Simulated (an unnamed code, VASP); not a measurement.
The cost of calculations on SiS3

The system is a crystal of composition SiS3. A relaxation of cell and atoms at the r²SCAN level (4 atoms, 12×12×12 k mesh) finished in 20 s in the unnamed code, on 1 thread of an Intel Xeon 6975P-C (Granite Rapids).

Starting cell: 4 atoms, space group Pm-3m, edges of 4.080 Å, angles of 90°, 16.98 Å³ per atom. Relaxation of cell and atoms, run with the unnamed code. Settings: plane waves to 500 eV with PAW; a 12×12×12 k mesh; no spin polarisation. r²SCAN took 20 s on 1 thread of an Intel Xeon 6975P-C (Granite Rapids). Result: relaxed volume 16.66 Å³/atom, no gap.

Another cell: 4 atoms, space group Pm-3m, edges of 4.060 Å, angles of 90°, 16.73 Å³ per atom. Single point, run with VASP 6.6.1. Settings: plane waves to 500 eV with PAW (S, Si); a 4×4×4 k mesh; no spin polarisation; PBE. Result: no gap, pressure −0.1 GPa.

The r²SCAN run was launched with:
    dft run input.yaml --threads 1 --pin off --max-ram 2560MiB --backend cpu --events-out ev --progress --plain --runs-dir out

Each time is the wall time of a single run on a shared host, where other jobs can slow it. The times of the unnamed code are those of a development build of December 2026. The results hold for the settings shown, and need not be converged.
